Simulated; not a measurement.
Timings for C8H7ClO2: LDA, CCSD(T) and more

C8H7ClO2 (SMILES COC(=O)c1ccc(Cl)cc1) has 18 atoms, and is taken here as neutral and with spin multiplicity 1. A run at the CCSD(T)/def2-TZVPP level (450 basis functions) finished in 37 s, on one NVIDIA H100 GPU and 4 threads of an AMD EPYC 7R13 (Zen 3). Every run below took under a minute.

Neighbour distances: C–Cl 1.72 Å, C–O 1.20 to 1.42 Å, C–C 1.38 to 1.48 Å, C–H 1.08 to 1.09 Å. Single points, computed with an electronic-structure code. Hardware for each run: one NVIDIA H100 GPU and 4 threads of an AMD EPYC 7R13 (Zen 3).

Method        Basis                       Energy (hartree)  Correlation energy (hartree)  HOMO–LUMO gap (eV)  Dipole (D)  Wall time  Notes
LDA           def2-TZVPP (450 functions)  −914.54593        –                             3.91                –           6.5 s
revPBE-D4     def2-TZVPP (450 functions)  −919.76774        –                             3.99                –           4.1 s
B97M-V        def2-TZVPP (450 functions)  −919.77985        –                             4.38                –           9.0 s
r²SCAN-D4     def2-TZVPP (450 functions)  −919.64850        –                             4.29                1.87        6.0 s      also forces
CAM-B3LYP-D4  def2-TZVPP (450 functions)  −919.73224        –                             8.07                –           6.0 s
HSE06-D4      def2-TZVPP (450 functions)  −919.22683        –                             5.07                –           6.0 s
PBE0-D4       def2-TZVPP (450 functions)  −919.25938        –                             5.83                –           7.0 s
PBE-QIDH      def2-TZVPP (450 functions)  −919.08400        –                             –                   –           5.0 s      15 frozen orbitals
MP2           def2-QZVPP (850 functions)  −918.52727        −2.04388                      –                   –           8.5 s      15 frozen orbitals
RPA@PBE       def2-TZVPP (450 functions)  −919.32111        −2.98399                      –                   –           13 s       15 frozen orbitals
CCSD(T)       def2-TZVPP (450 functions)  −918.49294        −2.04141                      –                   –           37 s       15 frozen orbitals

No ratio to LDA/def2-TZVPP is drawn for the higher levels, because of different settings or a GPU on a shared host.

The CCSD(T)/def2-TZVPP run was launched with:
    dft run in.yaml --threads 4 --pin off --events-out ev --progress --plain --max-ram 66560MiB --backend cuda --devices 0, --max-vram 37GiB

Each time is the wall time of a single run on a shared host, where other jobs can slow it. Other jobs may have used the GPU too. The times of the program are those of a development build of December 2026. Unless noted, its times include a search for a lower state from other starts. The results hold for the settings shown, and need not be converged.
